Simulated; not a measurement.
# How long does r²SCAN take for SiNHOBrCl?

SiNHOBrCl (SMILES O=N[SiH](Cl)Br) has 6 atoms, and is taken here as neutral and with spin multiplicity 1. A run at the r²SCAN-D4/def2-SVP level (101 basis functions) finished in 7.8 s, on 1 thread of an AMD EPYC (Zen 3). Every run below took under ten seconds.

Neighbour distances include: Si–Br 2.21 Å, Si–Cl 2.00 Å, Si–N 1.75 Å, N–O 1.21 Å. Single points, computed with an electronic-structure code. Each run used 1 thread of an AMD EPYC (Zen 3).

| Method | Basis | Energy (hartree) | HOMO–LUMO gap (eV) | Wall time | Notes |
| --- | --- | --- | --- | --- | --- |
| r²SCAN-D4 | def2-SVP (101 functions) | −3453.64698 | 0.60 | 7.8 s | no search from other starts |
| HF | STO-3G (47 functions) | −3413.03088 | – | 1.4 s |  |

No ratio is drawn from the two times, since the runs differ in settings.

The r²SCAN-D4/def2-SVP run was launched with `dft run input.yaml --threads 1 --pin off --max-ram 2610MiB --events-out events.jsonl --progress --plain --runs-dir runs`.

Times are wall-clock times, each measured once on a shared host, where other jobs can slow it. The times of the program are those of a development build of December 2026. Unless noted, its times include a search for a lower state from other starts. Results belong to these settings; their convergence is not shown here.
